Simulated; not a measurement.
# GeH4: results and run times by method

The system is a crystal of composition GeH4. A run at the r²SCAN level (20 atoms, 4×6×3 k mesh) took 93 s, on 1 thread of an Intel Xeon Platinum 8259CL (Cascade Lake). Every run below took under five minutes.

Cell: 20 atoms, space group P2/c, edges of 9.744, 4.936 and 9.904 Å, angles of 90°, 117.6° and 90°, 21.11 Å³ per atom. Single points with forces, stress and populations, computed with an electronic-structure code. Settings: no spin polarisation.
- PBE-D3(BJ) (plane waves to 420 eV with PAW; 4×6×4 mesh): 27 s on 4 threads of an Arm Neoverse N1; gap 5.97 eV, pressure 0.5 GPa, largest force 0.240 eV/Å
- r²SCAN (plane waves to 500 eV with PAW; 4×6×3 mesh; also field gradients): 93 s on 1 thread of an Intel Xeon Platinum 8259CL (Cascade Lake); gap 6.65 eV, pressure −0.1 GPa, largest force 0.021 eV/Å

No cost ratio is given, since the runs differ in hardware and settings.

The r²SCAN run was launched with `dft run input.yaml --threads 1 --pin off --max-ram 2560MiB --backend cpu --events-out ev --progress --plain --runs-dir out`.

Times are wall-clock times, each measured once on a shared host, where other jobs can slow it. The program was a development build of December 2026, and later builds may differ in speed. Gaps are read on the k mesh, which can miss the band edges. The results hold for the settings shown, and need not be converged.
